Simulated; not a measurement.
# The cost of calculations on CH4BSi

CH4BSi has 7 atoms, and is taken here with a charge of −1 and with spin multiplicity 1. A run at the CCSD(T)/def2-TZVPPD level (190 basis functions) finished in 23 s, on 2 threads of an Arm Neoverse V2. Every run below took under a minute.

Neighbour distances: Si–C 1.61 Å, B–Si 2.02 Å, C–H 1.07 Å, B–H 1.22 Å. Single points, computed with an electronic-structure code. Settings: def2-TZVPPD (190 functions). Hardware for each run: 2 threads of an Arm Neoverse V2.

| Method | Energy (hartree) | Correlation energy (hartree) | HOMO–LUMO gap (eV) | Wall time | Notes |
| --- | --- | --- | --- | --- | --- |
| PBE-D4 | −354.57876 | – | – | 1.6 s |  |
| r²SCAN-D4 | −354.74953 | – | – | 3.1 s |  |
| B3LYP-D4 | −354.85975 | – | – | 2.2 s |  |
| PBE0-D4 | −354.61018 | – | 4.61 | 1.8 s |  |
| ωB97M-V | −354.75700 | – | – | 7.0 s |  |
| CCSD(T) | −354.21401 | −0.48077 | – | 23 s | 7 frozen orbitals |

On like hardware and at like settings, r²SCAN-D4 took about 2.0 times as long as PBE-D4, ωB97M-V about 4.5 times and CCSD(T) about 15 times.

The CCSD(T) run was launched with `dft run in.yaml --threads 2 --pin off --events-out ev --progress --plain --max-ram 4352MiB`.

Times are wall-clock times, each measured once on a shared host, where other jobs can slow it. The times of the program are those of a development build of December 2026. Unless noted, its times include a search for a lower state from other starts. The results hold for the settings shown, and need not be converged.
